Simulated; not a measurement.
# Si3H3O at 2 levels of theory: results, times and hardware

Si3H3O (SMILES O1[SiH]=[Si][SiH2]1) has 7 atoms, and is taken here as neutral and with spin multiplicity 2. A run at the r²SCAN-D4/def2-SVP level (83 basis functions) finished in 3.9 s, on 2 threads of an AMD EPYC 7R43 (Zen 3). Every run below took under ten seconds.

Neighbour distances: Si–Si 2.30 to 2.37 Å, Si–O 1.64 to 1.69 Å, Si–H 1.47 Å. Single points, run with an electronic-structure code. Settings: unrestricted. Each run used 2 threads of an AMD EPYC 7R43 (Zen 3).
- r²SCAN-D4 (def2-SVP, 83 functions; no search from other starts): 3.9 s; energy −945.00586 hartree
- HF (STO-3G, 35 functions): 0.71 s; energy −932.29966 hartree

No cost ratio is given, since the runs differ in settings.

The r²SCAN-D4/def2-SVP run was launched with `dft run input.yaml --threads 2 --pin off --max-ram 4350MiB --events-out events.jsonl --progress --plain --runs-dir runs`.

Each time is the wall time of a single run on a shared host, where other jobs can slow it. The times of the program are those of a development build of December 2026. Unless noted, its times include a search for a lower state from other starts. Results belong to these settings; their convergence is not shown here.
